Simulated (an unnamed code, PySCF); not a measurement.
# Timings for C4H8O2S: r²SCAN, B3LYP and more

C4H8O2S (SMILES CC1CCS1(=O)=O) has 15 atoms, and is taken here as neutral and with spin multiplicity 1.

Neighbour distances: S–O 1.43 to 1.44 Å, C–S 1.84 Å, C–C 1.51 to 1.54 Å, C–H 1.08 to 1.09 Å. Single points, run with the unnamed code. Each run used 4 threads of an Arm Neoverse V1.
- r²SCAN-D4 (def2-SVP, 142 functions; no search from other starts): 2.2 s; energy −705.25251 hartree
- HF (STO-3G, 47 functions): 0.20 s; energy −694.76229 hartree

No cost ratio is given, since the runs differ in settings.

Another geometry was used too. Neighbour distances: S–O 1.43 to 1.44 Å, C–S 1.84 Å, C–C 1.51 to 1.53 Å, C–H 1.08 to 1.09 Å. NMR calculation with field gradients, run with PySCF 2.14.0 (with in-house routines). Settings: pcSseg-1 (166 functions); density fitting; continuum solvent, dimethylsulfoxide; B3LYP. Result: mean C shielding 133.1 ppm, mean H shielding 29.15 ppm, HOMO–LUMO gap 8.94 eV.

The r²SCAN-D4/def2-SVP run was launched with `dft run input.yaml --threads 4 --pin off --max-ram 7830MiB --events-out events.jsonl --progress --plain --runs-dir runs`.

Times are wall-clock times, each measured once on a shared host, where other jobs can slow it. The times of the unnamed code are those of a development build of December 2026. Unless noted, its times include a search for a lower state from other starts. Results belong to these settings; their convergence is not shown here.
